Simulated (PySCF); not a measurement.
# What ωB97X-D and PBE0 cost for C8H12BN

C8H12BN (SMILES [BH3-][n+]1ccccc1C1CC1) has 22 atoms, and is taken here as neutral and with spin multiplicity 1. An NMR calculation at the PBE0/pcSseg-1 level (230 basis functions) took 35 s in PySCF, on 1 thread of an Arm Neoverse V2. Every run below took under a minute.

Neighbour distances include: C–N 1.34 to 1.35 Å, B–N 1.61 Å, C–C 1.38 to 1.51 Å, C–H 1.09 Å. NMR calculations, computed with PySCF 2.14.0 (with in-house routines). Settings: pcSseg-1 (230 functions); density fitting. Hardware for each run: 1 thread of an Arm Neoverse V2.

| Method | Mean C shielding (ppm) | Mean H shielding (ppm) | HOMO–LUMO gap (eV) | Wall time | Notes |
| --- | --- | --- | --- | --- | --- |
| PBE0 | 87.9 | 27.23 | 5.91 | 35 s | continuum solvent, chloroform |
| ωB97X-D | 88.1 | 27.40 | 9.04 | 45 s |  |

No cost ratio is given, since the runs differ in settings.

Times are wall-clock times, each measured once on a shared host, where other jobs can slow it. The results hold for the settings shown, and need not be converged.
